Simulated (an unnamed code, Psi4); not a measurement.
# The cost of calculations on C3H3N

C3H3N (SMILES C[C]C#N) has 7 atoms, and is taken here as neutral and with spin multiplicity 3, which need not be its ground state. A run at the MP3/6-311+G** level (106 basis functions) needed 89 s in Psi4, on 1 thread of an AMD EPYC 7571.

Neighbour distances: C–N 1.20 Å, C–C 1.27 to 1.43 Å, C–H 1.09 Å. Single points, run with Psi4 1.11. Settings: 6-311+G** (106 functions); unrestricted.

| Method | Energy (hartree) | Correlation energy (hartree) | Dipole (D) | Wall time | Hardware | Notes |
| --- | --- | --- | --- | --- | --- | --- |
| HF | −169.76267 | – | 4.15 | 13 s | 1 thread, Intel Xeon Platinum 8259CL (Cascade Lake) | also forces |
| DSD-PBEP86 | −170.42668 | – | – | 1.9 min | 1 thread, AMD EPYC 7571 | 4 frozen orbitals; density fitting for correlation |
| MP2 | −170.25762 | −0.49495 | – | 13 s | 1 thread, Intel Xeon Platinum 8259CL (Cascade Lake) | 4 frozen orbitals |
| MP3 | −170.28998 | −0.52730 | – | 89 s | 1 thread, AMD EPYC 7571 | 4 frozen orbitals |

No ratio to HF is drawn for DSD-PBEP86, MP2 or MP3, since the runs differ in hardware or settings. ⟨S²⟩ of the unrestricted determinant reaches 2.32, against 2.00 for a pure spin state.

Another geometry was used too. Neighbour distances: C–N 1.20 Å, C–C 1.28 to 1.43 Å, C–H 1.09 Å. Single point, computed with the unnamed code. Settings: def2-SVP (71 functions); unrestricted; no search from other starts. r²SCAN-D4 result: energy −170.52184 hartree.

The MP3/6-311+G** run was launched with `psi4 -i calc.inp -o calc.out -n 1`.

Each time is the wall time of a single run on a shared host, where other jobs can slow it. Results belong to these settings; their convergence is not shown here.
